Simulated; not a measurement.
# Timings for CB4: PBE, CCSD(T) and more

CB4 has 5 atoms, and is taken here with a charge of +1 and with spin multiplicity 2. A run at the CCSD(T)/def2-TZVPP level (155 basis functions) needed 33 s, on 4 threads of an Arm Neoverse V2, building on an earlier run.

Neighbour distances: B–C 1.42 to 1.43 Å, B–B 1.59 to 1.94 Å. Single points, run with an electronic-structure code. Settings: unrestricted; no search from other starts; started from an earlier run. Hardware for each run: 4 threads of an Arm Neoverse V2.

| Method | Basis | Energy (hartree) | Correlation energy (hartree) | Wall time | Notes |
| --- | --- | --- | --- | --- | --- |
| PBE-D4 | def2-TZVP (155 functions) | −136.74319 | – | 2.0 s | also forces |
| r²SCAN-D4 | def2-TZVP (155 functions) | −136.85790 | – | 3.6 s |  |
| PBE0-D4 | def2-TZVP (155 functions) | −136.75147 | – | 2.7 s |  |
| r²SCANh-D4 | def2-TZVP (155 functions) | −136.84974 | – | 4.1 s |  |
| ωB97M-V | def2-TZVP (155 functions) | −136.88479 | – | 7.5 s |  |
| CCSD(T) | def2-TZVPP (155 functions) | −136.57255 | −0.49119 | 33 s | 5 frozen orbitals |

No ratio to PBE-D4/def2-TZVP is drawn for the higher levels, since the runs differ in settings. ⟨S²⟩ of the unrestricted determinant reaches 1.59, against 0.75 for a pure spin state. The T1 diagnostic reaches 0.076, so coupled cluster is less dependable here than usual.

The CCSD(T)/def2-TZVPP run was launched with `dft run in.yaml --threads 4 --pin off --events-out ev --progress --plain --max-ram 3916MiB`.

Each time is the wall time of a single run on a shared host, where other jobs can slow it. The times of the program are those of a development build of December 2026. The results hold for the settings shown, and need not be converged.
